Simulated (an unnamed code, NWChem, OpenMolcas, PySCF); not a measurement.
# What PBE and CCSD(T) cost for CH3AlF2O

CH3AlF2O has 8 atoms, and is taken here as neutral and with spin multiplicity 1. A run at the CCSD(T)/def2-TZVPP level (208 basis functions) needed 1.8 min in the unnamed code, on 4 threads of an Arm Neoverse N1.

Neighbour distances: Al–F 1.63 to 1.64 Å, Al–O 1.66 Å, C–O 1.40 Å, C–H 1.09 to 1.10 Å. The geometry need not be a minimum. Single points, run with the unnamed code. Each run used 4 threads of an Arm Neoverse N1.

| Method | Basis | Energy (hartree) | Correlation energy (hartree) | HOMO–LUMO gap (eV) | Wall time | Notes |
| --- | --- | --- | --- | --- | --- | --- |
| BLYP-D4 | def2-TZVPP (208 functions) | −557.56993 | – | – | 2.0 s |  |
| PBE-D4 | def2-TZVPP (208 functions) | −557.13771 | – | – | 2.0 s |  |
| B97M-V | def2-TZVPP (208 functions) | −557.44244 | – | – | 10 s |  |
| r²SCAN-D4 | def2-TZVPP (208 functions) | −557.43158 | – | – | 4.5 s |  |
| B3LYP-D4 | def2-TZVPP (208 functions) | −557.63369 | – | – | 2.5 s |  |
| PBE0-D4 | def2-TZVPP (208 functions) | −557.16480 | – | 7.77 | 2.8 s |  |
| ωB97M-V | def2-TZVPP (208 functions) | −557.49503 | – | – | 9.0 s |  |
| PBE-QIDH | def2-TZVPP (208 functions) | −557.04166 | – | – | 5.5 s | 9 frozen orbitals |
| MP2 | def2-QZVPP (388 functions) | −556.72181 | −1.06858 | – | 17 s | 9 frozen orbitals |
| RPA@PBE | def2-TZVPP (208 functions) | −557.07548 | −1.50577 | – | 6.0 s | 9 frozen orbitals |
| CCSD(T) | def2-TZVPP (208 functions) | −556.65723 | −1.02758 | – | 1.8 min | 9 frozen orbitals |

With matching settings and hardware, PBE-QIDH/def2-TZVPP took about 2.7 times as long as PBE-D4/def2-TZVPP, RPA@PBE/def2-TZVPP about 2.9 times and CCSD(T)/def2-TZVPP about 52 times. No ratio to PBE-D4/def2-TZVPP is drawn for MP2/def2-QZVPP, since the runs differ in settings.

Neighbour distances: Al–F 1.63 to 1.64 Å, Al–O 1.66 Å, C–O 1.40 Å, C–H 1.09 to 1.10 Å. Single points, computed with PySCF 2.14.0. Settings: 6-31G* (80 functions). Each one ran with 1 thread of an Intel Xeon at 2.7 GHz.

| Method | Energy (hartree) | Correlation energy (hartree) | HOMO–LUMO gap (eV) | Dipole (D) | Notes |
| --- | --- | --- | --- | --- | --- |
| PBE | −556.93585 | – | 5.25 | 1.99 |  |
| r²SCAN | −557.23688 | – | 6.19 | 2.05 |  |
| B3LYP | −557.42819 | – | 7.17 | 2.07 |  |
| B2PLYP | −557.02750 | – | – | – | 9 frozen orbitals |
| CCSD(T) | −556.18363 | −0.73309 | – | – | 9 frozen orbitals |

The geometry is the same as just above. Single points, run with OpenMolcas 26.06. Settings: 6-31G* (80 functions). Each one ran with 1 thread of an Arm Neoverse V1.

| Method | Energy (hartree) | Correlation energy (hartree) | HOMO–LUMO gap (eV) | Dipole (D) | Notes |
| --- | --- | --- | --- | --- | --- |
| PBE | −556.93585 | – | 5.25 | 1.99 | also forces |
| r²SCAN | −557.23689 | – | 6.19 | 2.05 | also forces |
| HF | −555.45053 | – | 14.88 | 2.25 | also forces |
| B3LYP | −557.42819 | – | 7.17 | 2.07 | also forces |
| B2PLYP | −557.02750 | – | – | – | 9 frozen orbitals |
| MP2 | −556.15035 | −0.69981 | – | – | 9 frozen orbitals |
| CCSD(T) | −556.18363 | −0.73309 | – | – | 9 frozen orbitals |

MP2 gives 95 % of the correlation energy of CCSD(T).

The geometry is the same as just above. Single points, computed with NWChem 7.3.0. Settings: 6-31G* (80 functions). Each run used 1 thread of an Intel Xeon Platinum 8375C (Ice Lake).

| Method | Energy (hartree) | Correlation energy (hartree) | HOMO–LUMO gap (eV) | Dipole (D) | Notes |
| --- | --- | --- | --- | --- | --- |
| PBE | −556.93585 | – | 5.25 | 1.99 | also forces |
| HF | −555.45053 | – | 14.88 | 2.25 | also forces |
| PBE0 | −556.97293 | – | 7.80 | 2.09 | also forces |
| MP2 | −556.15035 | −0.69981 | – | – | 9 frozen orbitals; also forces |
| CCSD(T) | −556.18363 | −0.73309 | – | – | 9 frozen orbitals |

MP2 gives 95 % of the correlation energy of CCSD(T).

The CCSD(T)/def2-TZVPP run was launched with `dft run in.yaml --threads 4 --pin off --events-out ev --progress --plain --max-ram 9574MiB`.

Each time is the wall time of a single run on a host shared with other jobs, which makes it rough. The unnamed code was a development build of December 2026, and later builds may differ in speed. Unless noted, its times include a search for a lower state from other starts. Results belong to these settings; their convergence is not shown here.
